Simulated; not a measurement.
# Timings for C5H7FN2: r²SCAN, CCSD(T) and more

C5H7FN2 (SMILES CCn1ccnc1F) has 15 atoms, and is taken here as neutral and with spin multiplicity 1. A run at the CCSD(T)/def2-SVP level (147 basis functions) needed 33 s, on 4 threads of an Arm Neoverse V2. Every run below took under a minute.

Neighbour distances: C–F 1.33 Å, C–N 1.30 to 1.46 Å, C–C 1.38 to 1.53 Å, C–H 1.10 to 1.11 Å. Single points, computed with an electronic-structure code. Hardware for each run: 4 threads of an Arm Neoverse V2.
- MP2 (def2-TZVPP, 346 functions; 8 frozen orbitals): 7.8 s; energy −403.35490 hartree, correlation energy −1.46657 hartree
- CCSD(T) (def2-SVP, 147 functions; 8 frozen orbitals): 33 s; energy −402.70363 hartree, correlation energy −1.27361 hartree

No ratio is drawn from the two times, since the runs differ in settings.

Another geometry was used too. Neighbour distances: C–F 1.33 Å, C–N 1.29 to 1.44 Å, C–C 1.36 to 1.53 Å, C–H 1.07 to 1.09 Å. Single point, computed with an electronic-structure code. Settings: def2-SVP (147 functions); no search from other starts. r²SCAN-D4 took 1.7 s on 4 threads of an Arm Neoverse V2. Result: energy −403.56734 hartree.

The CCSD(T)/def2-SVP run was launched with `dft run input.yaml --threads 4 --pin off --max-ram 7830MiB --events-out events.jsonl --progress --plain --runs-dir runs`.

Times are wall-clock times, each measured once on a host shared with other jobs, which makes it rough. The times of the program are those of a development build of December 2026. Unless noted, its times include a search for a lower state from other starts. Results belong to these settings; their convergence is not shown here.
